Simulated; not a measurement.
# The cost of calculations on Al3H9

Al3H9 has 12 atoms, and is taken here with a charge of +1 and with spin multiplicity 2. A run at the PBE0-D4/def2-TZVP level (165 basis functions) needed 7.0 s, on 4 threads of an Arm Neoverse V2, building on an earlier run. Every run below took under a minute.

Neighbour distances: Al–Al 2.56 Å, Al–H 1.57 to 1.79 Å. Single points, run with an electronic-structure code. Settings: def2-TZVP (165 functions); unrestricted; no search from other starts; started from an earlier run. Each run used 4 threads of an Arm Neoverse V2.

| Method | Energy (hartree) | Wall time |
| --- | --- | --- |
| PBE-D4 | −731.87914 | 2.9 s |
| r²SCAN-D4 | −732.22151 | 13 s |
| PBE0-D4 | −731.95082 | 7.0 s |

No ratio to PBE-D4 is drawn for r²SCAN-D4 or PBE0-D4, because of a start from an earlier run.

The PBE0-D4 run was launched with `dft run in.yaml --threads 4 --pin off --events-out ev --progress --plain --max-ram 3916MiB`.

Each time is the wall time of a single run on a host shared with other jobs, which makes it rough. The program was a development build of December 2026, and later builds may differ in speed. The results hold for the settings shown, and need not be converged.
